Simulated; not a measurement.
# The cost of calculations on TaIF4

The system is a crystal of composition TaIF4. A run at the r²SCAN level (6 atoms, 8×8×8 k mesh) needed 77 s, on 1 thread of an Intel Xeon Platinum 8488C (Sapphire Rapids). Every run below took under five minutes.

Cell: 6 atoms, space group Imm2, edges of 7.018 Å, angles of 146.1°, 107.9° and 82.1°, 29.78 Å³ per atom. Single points with forces and stress, computed with an electronic-structure code. Settings: an 8×8×8 k mesh; no spin polarisation. Each one ran with 1 thread of an Intel Xeon Platinum 8488C (Sapphire Rapids).

| Method | Basis | Gap (eV) | Pressure (GPa) | Largest force (eV/Å) | Wall time | Notes |
| --- | --- | --- | --- | --- | --- | --- |
| PBE | PAW, 420 eV | 2.09 | 0.0 | 0.003 | 4.4 min | also bands on a path, DOS, Bader charges, populations and fields on a grid |
| r²SCAN | PAW, 500 eV | 2.27 | −1.6 | 0.559 | 77 s |  |

No ratio is drawn from the two times, since the runs differ in settings.

The r²SCAN run was launched with `dft run input.yaml --threads 1 --pin off --max-ram 2560MiB --backend cpu --events-out ev --progress --plain --runs-dir out`.

Each time is the wall time of a single run on a host shared with other jobs, which makes it rough. The program was a development build of December 2026, and later builds may differ in speed. Gaps are read on the k mesh, which can miss the band edges. Results belong to these settings; their convergence is not shown here.
